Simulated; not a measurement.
# Timings for WH2OClF3: r²SCAN and PBE0

WH2OClF3 has 8 atoms, and is taken here as neutral and with spin multiplicity 1. A geometry optimisation at the PBE0/def2-SVP level (116 basis functions) needed 11 s, on 4 threads of an AMD EPYC 9R45 (Zen 5). Every run below took under five minutes.

Neighbour distances at the start include: W–Cl 2.28 Å, W–F 1.85 to 1.90 Å, W–O 1.86 Å, W–H 1.71 Å. Geometry optimisation, run with an electronic-structure code. Settings: def2-SVP (116 functions); core potential. PBE0 took 11 s on 4 threads of an AMD EPYC 9R45 (Zen 5). Result: energy −902.46106 hartree, dipole 1.56 D.

Neighbour distances at the start include: W–Cl 2.39 Å, W–F 1.85 Å, W–O 1.94 Å, W–H 1.72 Å. Geometry optimisation, computed with an electronic-structure code. Settings: def2-SVP (116 functions); core potential. r²SCAN took 1.9 min on 4 threads of an Arm Neoverse V1. Result: energy −902.86053 hartree, dipole 2.42 D.

The PBE0 run was launched with `dft run input.yaml --threads 4 --pin off --max-ram 5120MiB --backend cpu --events-out ev --progress --plain --runs-dir out`.

Times are wall-clock times, each measured once on a shared host, where other jobs can slow it. The program was a development build of December 2026, and later builds may differ in speed. Unless noted, its times include a search for a lower state from other starts. The results hold for the settings shown, and need not be converged.
